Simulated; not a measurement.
# Timings for C4H4N2O2: HF and r²SCAN

C4H4N2O2 (SMILES O=COc1cc[nH]n1) has 12 atoms, and is taken here as neutral and with spin multiplicity 1. A run at the r²SCAN-D4/def2-SVP level (132 basis functions) needed 1.7 s, on 4 threads of an Arm Neoverse V1.

Neighbour distances include: C–O 1.19 to 1.37 Å, N–N 1.33 Å, C–N 1.32 to 1.35 Å, C–C 1.37 to 1.41 Å. Single points, run with an electronic-structure code. Each run used 4 threads of an Arm Neoverse V1.
- r²SCAN-D4 (def2-SVP, 132 functions; no search from other starts): 1.7 s; energy −414.23407 hartree
- HF (STO-3G, 44 functions): 0.18 s; energy −407.04656 hartree

No ratio is drawn from the two times, since the runs differ in settings.

The r²SCAN-D4/def2-SVP run was launched with `dft run input.yaml --threads 4 --pin off --max-ram 7830MiB --events-out events.jsonl --progress --plain --runs-dir runs`.

Each time is the wall time of a single run on a host shared with other jobs, which makes it rough. The times of the program are those of a development build of December 2026. Unless noted, its times include a search for a lower state from other starts. The results hold for the settings shown, and need not be converged.
